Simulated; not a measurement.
# Timings for C2H9NOSi3: r²SCAN, CCSD(T) and more

C2H9NOSi3 (SMILES N#C[SiH](C[SiH3])O[SiH3]) has 16 atoms, and is taken here as neutral and with spin multiplicity 1. A run at the CCSD(T)/def2-SVP level (155 basis functions) finished in 38 s, on 4 threads of an Arm Neoverse V1. Every run below took under a minute.

Neighbour distances include: Si–O 1.65 to 1.67 Å, Si–C 1.86 to 1.90 Å, C–N 1.16 Å, Si–H 1.49 Å. Single points, run with an electronic-structure code. Each one ran with 4 threads of an Arm Neoverse V1.

| Method | Basis | Energy (hartree) | Correlation energy (hartree) | Wall time | Notes |
| --- | --- | --- | --- | --- | --- |
| MP2 | def2-TZVPP (376 functions) | −1078.43467 | −1.11176 | 14 s | 19 frozen orbitals |
| CCSD(T) | def2-SVP (155 functions) | −1077.75391 | −0.99729 | 38 s | 19 frozen orbitals |

No ratio is drawn from the two times, since the runs differ in settings.

Another geometry was used too. Neighbour distances include: Si–O 1.62 to 1.63 Å, Si–C 1.87 to 1.91 Å, C–N 1.15 Å, Si–H 1.46 to 1.47 Å. Single point, run with an electronic-structure code. Settings: def2-SVP (155 functions); no search from other starts. r²SCAN-D4 took 2.8 s on 4 threads of an Arm Neoverse V1. Result: energy −1079.52190 hartree.

The CCSD(T)/def2-SVP run was launched with `dft run input.yaml --threads 4 --pin off --max-ram 7830MiB --events-out events.jsonl --progress --plain --runs-dir runs`.

Times are wall-clock times, each measured once on a host shared with other jobs, which makes it rough. The program was a development build of December 2026, and later builds may differ in speed. Unless noted, its times include a search for a lower state from other starts. Results belong to these settings; their convergence is not shown here.
